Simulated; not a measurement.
# GaAs: results and run times by method

The system is a periodic cell of composition GaAs. A run at the HSE06 level (64 atoms, 1×1×1 k mesh) finished in 54 s, on one NVIDIA GB300 GPU and 8 threads of an Arm Neoverse V2. Every run below took under a minute.

Cell: 64 atoms, space group F-43m, edges of 11.320 Å, angles of 90°, 22.67 Å³ per atom. Single points with forces, populations and analysis of states, run with an electronic-structure code. Settings: a 1×1×1 k mesh; no spin polarisation. Each run used one NVIDIA GB300 GPU and 8 threads of an Arm Neoverse V2.

| Method | Basis | Gap (eV) | Wall time |
| --- | --- | --- | --- |
| r²SCAN | PAW, 500 eV | 0.98 | 5.4 s |
| HSE06 | PAW, 420 eV | 1.45 | 54 s |

No cost ratio is given, since the runs differ in settings.

Each time is the wall time of a single run on a host shared with other jobs, which makes it rough. Other jobs may have used the GPU too. The program was a development build of December 2026, and later builds may differ in speed. Gaps are read on the k mesh, which can miss the band edges. The results hold for the settings shown, and need not be converged.
